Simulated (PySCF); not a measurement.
# What revPBE and PBE0 cost for C5H5O2

C5H5O2 (SMILES O=C([O-])C1=CCC1) has 12 atoms, and is taken here with a charge of −1 and with spin multiplicity 1. A TDDFT calculation at the PBE0/def2-SVPD level (186 basis functions) finished in 18 s in PySCF, on 1 thread of an Arm Neoverse V2.

Neighbour distances: C–O 1.24 Å, C–C 1.34 to 1.55 Å, C–H 1.08 to 1.09 Å. TDDFT calculations with polarisability, computed with PySCF 2.14.0 (with in-house routines). Settings: def2-SVPD (186 functions); density fitting. Hardware for each run: 1 thread of an Arm Neoverse V2.

| Method | Lowest singlet excitation (eV) | HOMO–LUMO gap (eV) | Wall time | Notes |
| --- | --- | --- | --- | --- |
| revPBE | 3.55 | 3.49 | 13 s | 6 singlets and 5 triplets; continuum solvent, cyclohexane |
| PBE0 | 4.12 | 5.62 | 18 s | 6 singlets and 2 triplets |

No ratio is drawn from the two times, since the runs differ in settings.

Times are wall-clock times, each measured once on a shared host, where other jobs can slow it. Results belong to these settings; their convergence is not shown here.
